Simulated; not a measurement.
C4H2Li: results and run times by method

C4H2Li (SMILES C#[C][Li-][C]#C) has 7 atoms, and is taken here with a charge of −1 and with spin multiplicity 3, which need not be its ground state. A run at the PBE0/def2-TZVPD level (183 basis functions) finished in 2.2 min, on 2 threads of an Arm Neoverse V2.

Neighbour distances: C–C 1.24 Å, Li–C 2.03 Å, C–H 1.08 Å. Single point, run with an electronic-structure code. Settings: def2-TZVPD (183 functions); unrestricted. PBE0 took 2.2 min on 2 threads of an Arm Neoverse V2. Result: energy −160.72566 hartree.

Another geometry was used too. Neighbour distances: C–C 1.21 Å, Li–C 1.94 to 1.95 Å, C–H 1.07 Å. Single point, run with an electronic-structure code. Settings: def2-SVPD (108 functions); unrestricted; no search from other starts. r²SCAN-D4 took 53 s on 2 threads of an Arm Neoverse V2. Result: energy −160.64889 hartree.

The PBE0/def2-TZVPD run was launched with:
    dft run input.yaml --threads 2 --pin off --max-ram 4350MiB --events-out events.jsonl --progress --plain --runs-dir runs

Times are wall-clock times, each measured once on a host shared with other jobs, which makes it rough. The times of the program are those of a development build of December 2026. Unless noted, its times include a search for a lower state from other starts. The results hold for the settings shown, and need not be converged.
